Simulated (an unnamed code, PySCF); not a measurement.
# How long does PBE0 take for C4H6F3P?

C4H6F3P (SMILES CCC=PC(F)(F)F) has 14 atoms, and is taken here as neutral and with spin multiplicity 1. An NMR calculation at the PBE0/pcSseg-1 level (173 basis functions) needed 28 s in PySCF, on 1 thread of an Intel Xeon Platinum 8375C (Ice Lake).

Neighbour distances: C–P 1.67 to 1.91 Å, C–F 1.34 Å, C–C 1.49 to 1.53 Å, C–H 1.09 Å. NMR calculations with field gradients, run with PySCF 2.14.0 (with in-house routines). Settings: density fitting. Each one ran with 1 thread of an Intel Xeon Platinum 8375C (Ice Lake).

| Method | Basis | Mean C shielding (ppm) | Mean H shielding (ppm) | HOMO–LUMO gap (eV) | Wall time | Notes |
| --- | --- | --- | --- | --- | --- | --- |
| HCTH407 | pcSseg-1 (173 functions) | 82.9 | 28.52 | 3.87 | 35 s | also a triplet excitation |
| B97-2 | pcSseg-0 (88 functions) | 85.9 | 30.02 | 5.65 | 8.3 s |  |
| PBE0 | pcSseg-1 (173 functions) | 84.0 | 28.56 | 5.74 | 28 s | also fields on a grid |

No ratio to HCTH407/pcSseg-1 is drawn for B97-2/pcSseg-0 or PBE0/pcSseg-1, since the runs differ in settings.

Neighbour distances: C–P 1.67 to 1.91 Å, C–F 1.34 Å, C–C 1.49 to 1.53 Å, C–H 1.09 Å. Single point, computed with the unnamed code. Settings: def2-SVP (146 functions); no search from other starts. r²SCAN-D4 result: energy −796.19760 hartree.

The r²SCAN-D4/def2-SVP run was launched with `dft run input.yaml --threads 4 --pin off --max-ram 7830MiB --events-out events.jsonl --progress --plain --runs-dir runs`.

Each time is the wall time of a single run on a host shared with other jobs, which makes it rough. The results hold for the settings shown, and need not be converged.
